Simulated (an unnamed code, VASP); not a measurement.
# MgC62 at 2 levels of theory: results, times and hardware

The system is a supercell of composition MgC62. A run at the HSE06 level (63 atoms, 1×1×1 shifted k mesh) took 3.0 h in VASP, with 1 MPI rank on an Intel Xeon Platinum 8375C (Ice Lake).

Starting cell: 63 atoms, edges of 7.108 Å, angles of 90°, 5.70 Å³ per atom. Relaxation of the atoms, computed with the unnamed code. Further output: populations. Settings: plane waves to 420 eV with PAW; a 1×1×1 shifted k mesh; no spin polarisation; symmetry off; PBEsol. Result: gap 0.49 eV.

Cell: 63 atoms, edges of 7.108 Å, angles of 90°, 5.70 Å³ per atom. Its atoms' positions may differ from those above. Single point with forces and stress, computed with VASP 6.6.1. Settings: plane waves to 520 eV with PAW (C, Mg); a 1×1×1 shifted k mesh; no spin polarisation; symmetry off. HSE06 (PRECFOCK = Fast) took 3.0 h with 1 MPI rank on an Intel Xeon Platinum 8375C (Ice Lake). Result: gap 0.11 eV, pressure 5.4 GPa, largest force 0.328 eV/Å.

The time of HSE06 includes a first step with PBE, which took 5.0 min.

Each step of the HSE06 run was launched with `mpirun -np 1 vasp_std > vasp.out`.

Times are wall-clock times, each measured once on a host shared with other jobs, which makes it rough. Gaps lie between the cell's highest filled and lowest empty level on the k mesh. The 1×1×1 mesh is coarse, and a denser one would cost more. Results belong to these settings; their convergence is not shown here.
